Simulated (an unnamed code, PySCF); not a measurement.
# C5H7NOS: results and run times by method

C5H7NOS (SMILES CSc1cocc1N) has 15 atoms, and is taken here as neutral and with spin multiplicity 1.

Neighbour distances include: C–S 1.76 to 1.81 Å, C–O 1.34 to 1.35 Å, C–N 1.38 Å, C–C 1.36 to 1.43 Å. Single points, computed with the unnamed code. Hardware for each run: 4 threads of an Arm Neoverse V1.

| Method | Basis | Energy (hartree) | Wall time | Notes |
| --- | --- | --- | --- | --- |
| r²SCAN-D4 | def2-SVP (151 functions) | −722.30812 | 2.0 s | no search from other starts |
| HF | STO-3G (51 functions) | −711.82545 | 0.22 s |  |

No ratio is drawn from the two times, since the runs differ in settings.

Neighbour distances include: C–S 1.76 to 1.81 Å, C–O 1.34 to 1.35 Å, C–N 1.38 Å, C–C 1.36 to 1.43 Å. NMR calculation, run with PySCF 2.14.0 (with in-house routines). Settings: pcSseg-1 (178 functions); density fitting; PBE0. Result: mean C shielding 77.8 ppm, mean H shielding 27.91 ppm, HOMO–LUMO gap 6.33 eV.

The r²SCAN-D4/def2-SVP run was launched with `dft run input.yaml --threads 4 --pin off --max-ram 7830MiB --events-out events.jsonl --progress --plain --runs-dir runs`.

Each time is the wall time of a single run on a host shared with other jobs, which makes it rough. The times of the unnamed code are those of a development build of December 2026. Unless noted, its times include a search for a lower state from other starts. Results belong to these settings; their convergence is not shown here.
